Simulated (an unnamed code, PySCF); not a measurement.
# How long does CCSD(T) take for C3H12AlP?

C3H12AlP (SMILES [CH3][Al-]([CH3])([CH3])[PH3+]) has 17 atoms, and is taken here as neutral and with spin multiplicity 1. A run at the CCSD(T)/def2-TZVPP level (345 basis functions) needed 31 min in the unnamed code, on 4 threads of an Arm Neoverse V2.

Neighbour distances: Al–P 2.61 Å, Al–C 1.98 Å, P–H 1.41 Å, C–H 1.09 to 1.10 Å. Single points, computed with the unnamed code. Hardware for each run: 4 threads of an Arm Neoverse V2.

| Method | Basis | Energy (hartree) | Correlation energy (hartree) | HOMO–LUMO gap (eV) | Dipole (D) | Wall time | Notes |
| --- | --- | --- | --- | --- | --- | --- | --- |
| LDA | def2-TZVPP (345 functions) | −701.88577 | – | 4.67 | – | 2.3 s |  |
| BLYP-D4 | def2-TZVPP (345 functions) | −705.33904 | – | 4.67 | – | 4.0 s |  |
| B97M-V | def2-TZVPP (345 functions) | −705.26045 | – | 5.09 | – | 18 s |  |
| r²SCAN-D4 | def2-TZVPP (345 functions) | −705.27263 | – | 5.17 | 3.55 | 9.0 s | also forces |
| HSE06-D4 | def2-TZVPP (345 functions) | −704.98932 | – | 6.04 | – | 7.0 s |  |
| PBE0-D4 | def2-TZVPP (345 functions) | −705.01172 | – | 6.82 | – | 6.5 s |  |
| r²SCANh-D4 | def2-TZVPP (345 functions) | −705.26572 | – | 5.96 | – | 11 s |  |
| PBE-QIDH | def2-TZVPP (345 functions) | −704.81335 | – | – | – | 12 s | 13 frozen orbitals |
| MP2 | def2-QZVPP (671 functions) | −704.20128 | −0.85585 | – | – | 57 s | 13 frozen orbitals |
| RPA@PBE | def2-TZVPP (345 functions) | −704.70141 | −1.43692 | – | – | 12 s | 13 frozen orbitals |
| CCSD(T) | def2-TZVPP (345 functions) | −704.23569 | −0.91345 | – | – | 31 min | 13 frozen orbitals |

At the same numerical settings on the same kind of machine, PBE-QIDH/def2-TZVPP took about 5.0 times as long as LDA/def2-TZVPP, RPA@PBE/def2-TZVPP about 5.0 times and CCSD(T)/def2-TZVPP about 810 times. No ratio to LDA/def2-TZVPP is drawn for r²SCAN-D4/def2-TZVPP or MP2/def2-QZVPP, since the runs differ in settings.

Another geometry was used too. Neighbour distances: Al–P 2.59 Å, Al–C 1.98 Å, P–H 1.42 Å, C–H 1.10 to 1.11 Å. Single points, computed with PySCF 2.14.0. Settings: density fitting. Each run used 4 threads of an Intel Xeon Platinum 8488C (Sapphire Rapids).

| Method | Basis | Energy (hartree) | Correlation energy (hartree) | HOMO–LUMO gap (eV) | Dipole (D) | Notes |
| --- | --- | --- | --- | --- | --- | --- |
| PBE-D4 | def2-TZVPP (345 functions) | −704.93022 | – | 4.78 | 3.35 |  |
| r²SCAN-D4 | def2-TZVPP (345 functions) | −705.27326 | – | 5.29 | 3.49 |  |
| ωB97M-V | def2-TZVPP (345 functions) | −705.26927 | – | 11.06 | 3.46 |  |
| B2PLYP | def2-TZVPP (345 functions) | −705.03381 | – | – | – | 13 frozen orbitals |
| MP2 | def2-TZVPP (345 functions) | −704.12530 | −0.80372 | – | – | 13 frozen orbitals |
| CCSD(T) | def2-TZVP (239 functions) | −704.19948 | −0.88195 | – | – | 13 frozen orbitals |

The CCSD(T)/def2-TZVPP run was launched with `dft run in.yaml --threads 4 --pin off --events-out ev --progress --plain --max-ram 11315MiB`.

Each time is the wall time of a single run on a shared host, where other jobs can slow it. The times of the unnamed code are those of a development build of December 2026. Unless noted, its times include a search for a lower state from other starts. The results hold for the settings shown, and need not be converged.
